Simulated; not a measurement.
# How long does CCSD(T) take for C3H10SSi?

C3H10SSi (SMILES CCS[SiH2]C) has 15 atoms, and is taken here as neutral and with spin multiplicity 1. A run at the CCSD(T)/def2-TZVPP level (317 basis functions) took 4.2 s, on one NVIDIA H100 GPU and 2 threads of an AMD EPYC 7R13 (Zen 3).

Neighbour distances include: Si–S 2.13 Å, C–S 1.83 Å, Si–C 1.86 Å, C–C 1.51 Å. Single points, computed with an electronic-structure code. Each run used one NVIDIA H100 GPU and 2 threads of an AMD EPYC 7R13 (Zen 3).

| Method | Basis | Energy (hartree) | Correlation energy (hartree) | HOMO–LUMO gap (eV) | Dipole (D) | Wall time | Notes |
| --- | --- | --- | --- | --- | --- | --- | --- |
| PBE-D4 | def2-TZVPP (317 functions) | −807.63609 | – | 4.90 | 0.79 | 2.9 s | also forces |
| r²SCAN-D4 | def2-TZVPP (317 functions) | −807.99759 | – | 5.49 | 0.88 | 4.3 s | also forces |
| PBE0-D4 | def2-TZVPP (317 functions) | −807.72413 | – | 6.96 | – | 3.5 s |  |
| ωB97M-V | def2-TZVPP (317 functions) | −808.00050 | – | 10.84 | 0.85 | 4.2 s | also forces |
| ωB97X-V | def2-TZVPP (317 functions) | −807.98809 | – | 11.30 | – | 3.4 s |  |
| B2PLYP | def2-TZVPP (317 functions) | −807.75590 | – | – | – | 2.7 s | 13 frozen orbitals |
| MP2 | def2-QZVPP (611 functions) | −806.91726 | −0.89696 | – | – | 6.0 s | 13 frozen orbitals |
| CCSD(T) | def2-TZVPP (317 functions) | −806.93813 | −0.94390 | – | – | 4.2 s | 13 frozen orbitals |

No ratio to PBE-D4/def2-TZVPP is drawn for the higher levels, because of different settings or a GPU on a shared host.

The CCSD(T)/def2-TZVPP run was launched with `dft run in.yaml --threads 2 --pin off --events-out ev --progress --plain --max-ram 20480MiB --backend cuda --devices 0, --max-vram 18GiB`.

Times are wall-clock times, each measured once on a host shared with other jobs, which makes it rough. Other jobs may have used the GPU too. The program was a development build of December 2026, and later builds may differ in speed. Unless noted, its times include a search for a lower state from other starts. Results belong to these settings; their convergence is not shown here.
